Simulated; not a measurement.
# In3P: results and run times by method

The system is a crystal of composition In3P. A run at the r²SCAN level (4 atoms, 10×10×10 k mesh) took 36 s, on 1 thread of an AMD EPYC 9R45 (Zen 5). Every run below took under a minute.

Starting cell: 4 atoms, space group C2, edges of 4.094, 4.094 and 6.841 Å, angles of 100.7°, 100.7° and 77.3°, 27.16 Å³ per atom. Relaxation of cell and atoms, run with an electronic-structure code. Settings: plane waves to 420 eV with PAW; a 5×5×3 k mesh; no spin polarisation. PBE took 34 s on 1 thread of an AMD EPYC 9R45 (Zen 5). Result: relaxed volume 24.48 Å³/atom, no gap.

Another cell: 4 atoms, edges of 6.329, 4.176 and 6.372 Å, angles of 70.2°, 38.4° and 71.4°, 24.50 Å³ per atom. Single point with forces and stress, computed with an electronic-structure code. Settings: plane waves to 500 eV with PAW; a 10×10×10 k mesh; no spin polarisation. r²SCAN took 36 s on 1 thread of an AMD EPYC 9R45 (Zen 5). Result: no gap, pressure −1.8 GPa, largest force 0.014 eV/Å.

The r²SCAN run was launched with `dft run input.yaml --threads 1 --pin off --max-ram 2560MiB --backend cpu --events-out ev --progress --plain --runs-dir out`.

Times are wall-clock times, each measured once on a host shared with other jobs, which makes it rough. The program was a development build of December 2026, and later builds may differ in speed. Results belong to these settings; their convergence is not shown here.
